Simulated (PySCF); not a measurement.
What ωB97X and PBE0 cost for C5H7O3

C5H7O3 (SMILES COC1C=C([O-])OC1) has 15 atoms, and is taken here with a charge of −1 and with spin multiplicity 1. An NMR calculation at the PBE0/pcSseg-1 level (171 basis functions) needed 13 s in PySCF, on 1 thread of an Intel Xeon 6975P-C (Granite Rapids). Every run below took under a minute.

Neighbour distances: C–O 1.23 to 1.47 Å, C–C 1.40 to 1.53 Å, C–H 1.09 to 1.12 Å. NMR calculation, run with PySCF 2.14.0 (with in-house routines). Settings: pcSseg-1 (171 functions); density fitting. PBE0 took 13 s on 1 thread of an Intel Xeon 6975P-C (Granite Rapids). Result: mean C shielding 98.5 ppm, mean H shielding 28.04 ppm, HOMO–LUMO gap 5.50 eV.

The geometry is the same as above. Single point, computed with PySCF 2.14.0 (with in-house routines). Settings: ma-def2-SVP (179 functions); density fitting; continuum solvent, dichloromethane. ωB97X-D3(BJ) took 8.5 s on 1 thread of an Intel Xeon 6975P-C (Granite Rapids). Result: energy −420.35725 hartree, HOMO–LUMO gap 9.07 eV.

Each time is the wall time of a single run on a host shared with other jobs, which makes it rough. Results belong to these settings; their convergence is not shown here.
